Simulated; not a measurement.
# C2H8KNSn: results and run times by method

C2H8KNSn has 13 atoms, and is taken here as neutral and with spin multiplicity 1. A run at the r²SCAN-D4/def2-SVP level (132 basis functions) needed 3.9 s, on 2 threads of an Arm Neoverse V2.

Neighbour distances include: K–Sn 3.13 Å, C–N 1.26 Å, C–C 1.48 Å, K–H 2.08 to 2.10 Å. No bond of normal length joins C2H5N, KSnH2 and H, which come within 2.18 Å. Single points, computed with an electronic-structure code. Each one ran with 2 threads of an Arm Neoverse V2.
- r²SCAN-D4 (def2-SVP, 132 functions; no search from other starts; core potential): 3.9 s; energy −949.67408 hartree
- HF (STO-3G, 63 functions): 0.69 s; energy −6689.29851 hartree

No ratio is drawn from the two times, since the runs differ in settings.

The r²SCAN-D4/def2-SVP run was launched with `dft run input.yaml --threads 2 --pin off --max-ram 4350MiB --events-out events.jsonl --progress --plain --runs-dir runs`.

Each time is the wall time of a single run on a shared host, where other jobs can slow it. The times of the program are those of a development build of December 2026. Unless noted, its times include a search for a lower state from other starts. Results belong to these settings; their convergence is not shown here.
